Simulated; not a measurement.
# How long does CCSD(T) take for C4H6O2Si?

C4H6O2Si (SMILES Oc1cc([SiH3])co1) has 13 atoms, and is taken here as neutral and with spin multiplicity 1. A run at the CCSD(T)/def2-SVP level (132 basis functions) finished in 23 s, on 2 threads of an Intel Xeon Platinum 8375C (Ice Lake).

Neighbour distances include: Si–C 1.87 Å, C–O 1.34 to 1.38 Å, C–C 1.37 to 1.45 Å, Si–H 1.50 to 1.51 Å. Single points, computed with an electronic-structure code. Each one ran with 2 threads of an Intel Xeon Platinum 8375C (Ice Lake).
- MP2 (def2-TZVPP, 312 functions; 11 frozen orbitals): 13 s; energy −594.94082 hartree, correlation energy −1.22365 hartree
- CCSD(T) (def2-SVP, 132 functions; 11 frozen orbitals): 23 s; energy −594.33118 hartree, correlation energy −1.06923 hartree

No cost ratio is given, since the runs differ in settings.

Another geometry was used too. Neighbour distances include: Si–C 1.87 Å, C–O 1.34 to 1.36 Å, C–C 1.36 to 1.43 Å, Si–H 1.46 to 1.47 Å. Single point, run with an electronic-structure code. Settings: def2-SVP (132 functions); no search from other starts. r²SCAN-D4 took 3.3 s on 2 threads of an Intel Xeon Platinum 8375C (Ice Lake). Result: energy −595.43473 hartree, HOMO–LUMO gap 4.74 eV.

The CCSD(T)/def2-SVP run was launched with `dft run input.yaml --threads 2 --pin off --max-ram 5220MiB --events-out events.jsonl --progress --plain --runs-dir runs`.

Each time is the wall time of a single run on a shared host, where other jobs can slow it. The times of the program are those of a development build of December 2026. Unless noted, its times include a search for a lower state from other starts. The results hold for the settings shown, and need not be converged.
